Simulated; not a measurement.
# What HF and r²SCAN cost for CH4CaSn

CH4CaSn (SMILES [CH3][Sn][CaH]) has 7 atoms, and is taken here as neutral and with spin multiplicity 3, which need not be its ground state. A run at the r²SCAN-D4/def2-SVP level (84 basis functions) took 6.3 s, on 1 thread of an Arm Neoverse V1. Every run below took under ten seconds.

Neighbour distances: Ca–Sn 2.86 Å, Sn–C 2.29 Å, Ca–H 1.79 Å, C–H 1.09 to 1.10 Å. Single points, run with an electronic-structure code. Settings: unrestricted. Each run used 1 thread of an Arm Neoverse V1.
- r²SCAN-D4 (def2-SVP, 84 functions; no search from other starts; core potential): 6.3 s; energy −932.23583 hartree
- HF (STO-3G, 49 functions): 2.1 s; energy −6672.88286 hartree

No ratio is drawn from the two times, since the runs differ in settings.

The r²SCAN-D4/def2-SVP run was launched with `dft run input.yaml --threads 1 --pin off --max-ram 2610MiB --events-out events.jsonl --progress --plain --runs-dir runs`.

Times are wall-clock times, each measured once on a shared host, where other jobs can slow it. The program was a development build of December 2026, and later builds may differ in speed. Unless noted, its times include a search for a lower state from other starts. The results hold for the settings shown, and need not be converged.
